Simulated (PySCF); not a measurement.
# Timings for C4H7P: CAM-B3LYP and PBE0

C4H7P (SMILES C=PC=CC) has 12 atoms, and is taken here as neutral and with spin multiplicity 1. An NMR calculation at the PBE0/pcSseg-1 level (127 basis functions) finished in 22 s in PySCF, on 1 thread of an Arm Neoverse N1. Every run below took under a minute.

Neighbour distances: C–P 1.67 to 1.81 Å, C–C 1.35 to 1.49 Å, C–H 1.09 to 1.10 Å. TDDFT calculation with polarisability, run with PySCF 2.14.0 (with in-house routines). Settings: def2-SVPD (160 functions); density fitting; continuum solvent, benzene. CAM-B3LYP (6 singlets) took 29 s on 1 thread of an Arm Neoverse N1. Result: lowest singlet excitation 4.41 eV, HOMO–LUMO gap 7.38 eV.

The geometry is the same as above. NMR calculation with field gradients and fields on a grid, run with PySCF 2.14.0 (with in-house routines). Settings: pcSseg-1 (127 functions); density fitting. PBE0 took 22 s on 1 thread of an Arm Neoverse N1. Result: mean C shielding 61.3 ppm, mean H shielding 26.23 ppm, HOMO–LUMO gap 5.12 eV.

Times are wall-clock times, each measured once on a host shared with other jobs, which makes it rough. The results hold for the settings shown, and need not be converged.
